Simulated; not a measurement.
# What PBE and PBE0 cost for NaO4Cl

The system is a crystal of composition NaO4Cl. A run at the PBE0 level (12 atoms, 4×4×2 k mesh) needed 32 s, on 4 threads of an AMD EPYC 9R45 (Zen 5). Every run below took under five minutes.

Starting cell: 12 atoms, space group Cmcm, edges of 4.816, 4.816 and 7.048 Å, angles of 90°, 90° and 85.3°, 13.58 Å³ per atom. Relaxations of cell and atoms, run with an electronic-structure code. Settings: a 4×4×4 k mesh; no spin polarisation.

| Method | Basis | Relaxed volume (Å³/atom) | Gap (eV) | Wall time | Hardware |
| --- | --- | --- | --- | --- | --- |
| PBE | PAW, 420 eV | 14.39 | 5.46 | 3.1 min | 1 thread, Intel Xeon at 2.5 GHz (Skylake/Cascade Lake) |
| r²SCAN | PAW (an earlier set), 500 eV | 13.20 | 6.61 | 13 s | 4 threads, AMD EPYC 9R45 (Zen 5) |

No cost ratio is given, since the runs differ in hardware and settings.

Another cell: 12 atoms, space group Cmcm, edges of 4.753, 4.753 and 7.047 Å, angles of 90°, 90° and 84.2°, 13.20 Å³ per atom. Single point with forces, stress, DOS, Bader charges, populations and fields on a grid, run with an electronic-structure code. Settings: plane waves to 420 eV with PAW (an earlier set); a 4×4×2 k mesh; no spin polarisation. PBE0 took 32 s on 4 threads of an AMD EPYC 9R45 (Zen 5). Result: gap 8.65 eV, pressure −1.3 GPa, largest force 0.687 eV/Å.

The forces show that the atoms are well away from equilibrium.

The PBE0 run was launched with `dft run input.yaml --threads 4 --pin off --max-ram 10240MiB --backend cpu --events-out ev --progress --plain --runs-dir out`.

Each time is the wall time of a single run on a host shared with other jobs, which makes it rough. The times of the program are those of a development build of December 2026. Gaps are read on the k mesh, which can miss the band edges. The results hold for the settings shown, and need not be converged.
